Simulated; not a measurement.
# Timings for Zr2H6SO6: PBE, PBE0 and more

Zr2H6SO6 has 15 atoms, and is taken here with a charge of −1 and with spin multiplicity 2. A run at the PBE0-D4/def2-SVP level (194 basis functions) took 20 s, on 4 threads of an Arm Neoverse V1. Every run below took under five minutes.

Neighbour distances: Zr–Zr 3.43 Å, Zr–S 2.40 to 2.55 Å, Zr–O 1.93 to 2.41 Å, O–H 0.97 to 0.99 Å. Single points, run with an electronic-structure code. Settings: def2-SVP (194 functions); unrestricted; no search from other starts; core potential. Hardware for each run: 4 threads of an Arm Neoverse V1.
- PBE-D4 (started from an earlier run): 11 s; energy −946.69321 hartree
- PBE0-D4: 20 s; energy −946.65344 hartree
- ωB97X-V (started from an earlier run): 59 s; energy −946.99252 hartree

No ratio to PBE-D4 is drawn for PBE0-D4 or ωB97X-V, because of different settings or a start from an earlier run. The highest filled level lies above zero in at least one run, where the extra charge is then held only by the finite basis.

The PBE0-D4 run was launched with `dft run in.yaml --threads 4 --pin off --events-out ev --progress --plain --max-ram 4787MiB`.

Times are wall-clock times, each measured once on a shared host, where other jobs can slow it. The times of the program are those of a development build of December 2026. Results belong to these settings; their convergence is not shown here.
